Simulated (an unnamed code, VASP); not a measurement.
# What r²SCAN cost for Cd2P3I

The system is a crystal of composition Cd2P3I. A relaxation of cell and atoms at the r²SCAN+rVV10 level (6 atoms, 6×6×4 k mesh) took 3.1 min in the unnamed code, on 2 threads of an AMD EPYC 7R13 (Zen 3).

Starting cell: 6 atoms, space group Pmm2, edges of 4.091, 4.287 and 8.033 Å, angles of 90°, 23.48 Å³ per atom. Relaxation of cell and atoms, run with the unnamed code. Further output: fields on a grid. Settings: plane waves to 500 eV with PAW; a 6×6×4 k mesh; no spin polarisation. r²SCAN+rVV10 took 3.1 min on 2 threads of an AMD EPYC 7R13 (Zen 3). Result: relaxed volume 24.32 Å³/atom, no gap.

The cell is the same as at the start above. Single point with forces and stress, run with VASP 6.6.1. Settings: plane waves to 500 eV with PAW (Cd, I, P); a 6×4×4 k mesh; no spin polarisation; PBEsol with 1 MPI rank on an Intel Xeon. Result: no gap, pressure 0.2 GPa, largest force 0.061 eV/Å.

The r²SCAN+rVV10 run was launched with `dft run input.yaml --threads 2 --pin off --max-ram 29491MiB --backend cpu --events-out ev --progress --plain --runs-dir out`.

Each time is the wall time of a single run on a host shared with other jobs, which makes it rough. The unnamed code was a development build of December 2026, and later builds may differ in speed. The results hold for the settings shown, and need not be converged.
